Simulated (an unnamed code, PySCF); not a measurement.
What r²SCAN and CCSD(T) cost for C3H2F3N

C3H2F3N (SMILES N=CC(F)=C(F)F) has 9 atoms, and is taken here as neutral and with spin multiplicity 1. A run at the CCSD(T)/def2-SVP level (108 basis functions) needed 15 s in the unnamed code, on 2 threads of an Intel Xeon Platinum 8259CL (Cascade Lake).

Neighbour distances include: C–F 1.31 to 1.33 Å, C–N 1.27 Å, C–C 1.35 to 1.46 Å, N–H 1.03 Å. Single points, run with the unnamed code. Hardware for each run: 2 threads of an Intel Xeon Platinum 8259CL (Cascade Lake).

Method   Basis                       Energy (hartree)  Correlation energy (hartree)  Wall time  Notes
MP2      def2-TZVPP (245 functions)  −469.06158        −1.40033                      8.1 s      7 frozen orbitals
CCSD(T)  def2-SVP (108 functions)    −468.24191        −1.15442                      15 s       7 frozen orbitals

No ratio is drawn from the two times, since the runs differ in settings.

Another geometry was used too. Neighbour distances include: C–F 1.31 to 1.35 Å, C–N 1.26 Å, C–C 1.34 to 1.45 Å, N–H 1.02 Å. TDDFT calculation with polarisability and fields on a grid, computed with PySCF 2.14.0 (with in-house routines). Settings: def2-SVPD (165 functions); density fitting; PBE0 (6 singlets and 2 triplets). Result: lowest singlet excitation 4.54 eV, HOMO–LUMO gap 5.87 eV.

Another geometry was used too. Neighbour distances include: C–F 1.32 to 1.34 Å, C–N 1.26 Å, C–C 1.34 to 1.46 Å, N–H 1.02 Å. Single point, computed with the unnamed code. Settings: def2-SVP (108 functions); no search from other starts. r²SCAN-D4 took 1.6 s on 2 threads of an Intel Xeon Platinum 8259CL (Cascade Lake). Result: energy −469.15545 hartree.

The CCSD(T)/def2-SVP run was launched with:
    dft run input.yaml --threads 2 --pin off --max-ram 4350MiB --events-out events.jsonl --progress --plain --runs-dir runs

Times are wall-clock times, each measured once on a host shared with other jobs, which makes it rough. The times of the unnamed code are those of a development build of December 2026. Unless noted, its times include a search for a lower state from other starts. The results hold for the settings shown, and need not be converged.
